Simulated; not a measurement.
# Timings for TiH3: PBE, CCSD(T) and more

TiH3 has 4 atoms, and is taken here with a charge of −1 and with spin multiplicity 3, which need not be its ground state. A run at the CCSD(T)/def2-TZVPD level (75 basis functions) took 3.5 s, on 4 threads of an AMD EPYC 9R45 (Zen 5), building on an earlier run. Every run below took under ten seconds.

Neighbour distances: Ti–H 1.73 Å. Single points, computed with an electronic-structure code. Settings: def2-TZVPD (75 functions); unrestricted. Hardware for each run: 4 threads of an AMD EPYC 9R45 (Zen 5).

| Method | Energy (hartree) | Correlation energy (hartree) | Wall time | Notes |
| --- | --- | --- | --- | --- |
| PBE-D4 | −850.94737 | – | 0.55 s | no search from other starts; started from an earlier run |
| r²SCAN-D4 | −851.14208 | – | 1.1 s | no search from other starts; started from an earlier run |
| PBE0-D4 | −850.97063 | – | 4.1 s |  |
| CCSD(T) | −850.46423 | −0.37180 | 3.5 s | 5 frozen orbitals; no search from other starts; started from an earlier run |

No ratio to PBE-D4 is drawn for r²SCAN-D4, PBE0-D4 or CCSD(T), because of different settings or a start from an earlier run. The highest filled level lies above zero in at least one run, where the extra charge is then held only by the finite basis. The T1 diagnostic reaches 0.061, so coupled cluster is less dependable here than usual.

The CCSD(T) run was launched with `dft run in.yaml --threads 4 --pin off --events-out ev --progress --plain --max-ram 3916MiB`.

Times are wall-clock times, each measured once on a shared host, where other jobs can slow it. The times of the program are those of a development build of December 2026. Unless noted, its times include a search for a lower state from other starts. Results belong to these settings; their convergence is not shown here.
